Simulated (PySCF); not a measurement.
# The cost of calculations on C3N3Tb

C3N3Tb has 7 atoms, and is taken here as neutral and with spin multiplicity 1. A run at the CAM-B3LYP level (117 basis functions) finished in 9.4 s in PySCF, on 2 threads of an Arm Neoverse V1, building on an earlier run. Every run below took under ten seconds.

Neighbour distances: Tb–N 2.21 Å, C–N 1.19 Å. Single points with forces, computed with PySCF 2.14.0. Settings: Tb lcecp-1-SVP with ECP54, N def2-SVP, C def2-SVP (117 functions); density fitting; 8 f electrons in the core, outside the multiplicity; started from an earlier run. Each run used 2 threads of an Arm Neoverse V1.
- r²SCAN: 9.6 s; energy −314.71431 hartree, HOMO–LUMO gap 3.72 eV
- CAM-B3LYP: 9.4 s; energy −314.70341 hartree, HOMO–LUMO gap 7.56 eV

No cost ratio is given, because of a start from an earlier run.

The CAM-B3LYP run was launched with `OMP_NUM_THREADS=2 python run.py`.

Each time is the wall time of a single run on a host shared with other jobs, which makes it rough. The results hold for the settings shown, and need not be converged.
